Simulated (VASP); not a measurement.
# Timings for Ti12O23: PBE and r²SCAN

The system is a supercell of composition Ti12O23 with a charge of +2 per cell. A run at the r²SCAN level (35 atoms, 3×3×2 k mesh) took 19 min in VASP, with 4 MPI ranks on an AMD EPYC 7R43 (Zen 3).

Cell: 35 atoms, edges of 6.505, 6.505 and 8.878 Å, angles of 90°, 10.73 Å³ per atom. Single points with forces and stress, computed with VASP 6.6.1. Settings: a 3×3×2 k mesh; no spin polarisation.

| Method | Basis | Largest force (eV/Å) | Wall time | Hardware | Notes |
| --- | --- | --- | --- | --- | --- |
| PBE | PAW (O, Ti_sv), 520 eV | 0.101 | 18 min | 1 MPI rank, Intel Xeon Platinum 8259CL (Cascade Lake) |  |
| r²SCAN | PAW (O, Ti_sv), 580 eV | 0.145 | 19 min | 4 MPI ranks, AMD EPYC 7R43 (Zen 3) | also field gradients |

No cost ratio is given, since the runs differ in hardware and settings. The time of r²SCAN includes a first step with PBE, which took 6.0 min.

Each step of the r²SCAN run was launched with `mpirun -np 4 vasp_std > vasp.out`.

Each time is the wall time of a single run on a shared host, where other jobs can slow it. The results hold for the settings shown, and need not be converged.
